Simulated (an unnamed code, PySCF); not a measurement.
# The cost of calculations on C2H10BN

C2H10BN (SMILES [BH3-][NH2+]CC) has 14 atoms, and is taken here as neutral and with spin multiplicity 1.

Neighbour distances include: C–N 1.46 Å, B–N 1.65 Å, C–C 1.52 Å, N–H 1.02 Å. Single points, run with PySCF 2.14.0. Each run used 1 thread of an Intel Xeon at 2.7 GHz.

| Method | Basis | Energy (hartree) | Correlation energy (hartree) | HOMO–LUMO gap (eV) | Dipole (D) | Wall time | Notes |
| --- | --- | --- | --- | --- | --- | --- | --- |
| HF | def2-SVP (106 functions) | −160.56896 | – | 14.94 | 5.78 | 11 s | also forces |
| B3LYP | 6-31G** (106 functions) | −161.85104 | – | 8.35 | 5.60 | 60 s | also forces |
| PBE0 | def2-SVP (106 functions) | −161.50936 | – | 8.44 | 5.69 | 43 s | also forces |
| B2PLYP | 6-31G** (106 functions) | −161.64041 | – | – | – | 29 s | 4 frozen orbitals |
| MP2 | STO-3G (30 functions) | −158.95801 | −0.20061 | – | – | 2.5 s | 4 frozen orbitals; also forces |

At the same numerical settings on the same kind of machine, PBE0/def2-SVP took about 4.1 times as long as HF/def2-SVP. No ratio to HF/def2-SVP is drawn for B3LYP/6-31G**, B2PLYP/6-31G** or MP2/STO-3G, since the runs differ in settings.

The geometry is the same as above. Single point, computed with the unnamed code. Settings: cc-pVQZ (520 functions), RPA@PBE (4 frozen orbitals). Result: energy −162.02692 hartree, correlation energy −1.31267 hartree.

Another geometry was used too. Neighbour distances include: C–N 1.47 Å, B–N 1.63 Å, C–C 1.51 Å, N–H 1.02 Å. NMR calculations, computed with PySCF 2.14.0 (with in-house routines). Settings: pcSseg-2 (284 functions); density fitting. Each one ran with 1 thread of an Arm Neoverse V2.

| Method | Mean C shielding (ppm) | Mean H shielding (ppm) | HOMO–LUMO gap (eV) | Wall time |
| --- | --- | --- | --- | --- |
| PBE | 145.0 | 29.10 | 5.41 | 38 s |
| B3LYP | 145.1 | 29.35 | 7.02 | 29 s |

With matching settings and hardware, B3LYP took about 0.75 times as long as PBE. A ratio under one can come from fewer iterations or a quieter host.

The RPA@PBE/cc-pVQZ run was launched with `dft run input.yaml --threads 4 --pin off --max-ram 10800MiB --backend cpu --events-out ev --progress --plain --runs-dir out`.

Times are wall-clock times, each measured once on a host shared with other jobs, which makes it rough. The results hold for the settings shown, and need not be converged.
